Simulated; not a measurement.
# The cost of calculations on C3H7AlS

C3H7AlS (SMILES [CH3][AlH][CH2]C=S) has 12 atoms, and is taken here as neutral and with spin multiplicity 1. A geometry optimisation at the r²SCAN/STO-3G level (40 basis functions) finished in 5.2 min, on 1 thread of an Intel Xeon at 2.5 GHz (Skylake/Cascade Lake).

Neighbour distances at the start include: C–S 1.43 Å, Al–C 1.93 to 1.99 Å, C–C 1.47 Å, Al–H 1.63 Å. Geometry optimisation, run with an electronic-structure code. Settings: STO-3G (40 functions). r²SCAN took 5.2 min on 1 thread of an Intel Xeon at 2.5 GHz (Skylake/Cascade Lake). Result: energy −750.28932 hartree, dipole 2.17 D.

Neighbour distances at the start include: C–S 1.43 Å, Al–C 1.93 to 1.99 Å, C–C 1.47 Å, Al–H 1.63 Å. Geometry optimisation, computed with an electronic-structure code. Settings: def2-SVP (113 functions). PBE-D4 took 28 s on 4 threads of an Arm Neoverse V2. Result: energy −758.40672 hartree, dipole 2.03 D.

The r²SCAN/STO-3G run was launched with `dft run input.yaml --threads 1 --pin off --max-ram 2048MiB --backend cpu --events-out ev --progress --plain --runs-dir out`.

Times are wall-clock times, each measured once on a shared host, where other jobs can slow it. The program was a development build of December 2026, and later builds may differ in speed. Unless noted, its times include a search for a lower state from other starts. Results belong to these settings; their convergence is not shown here.
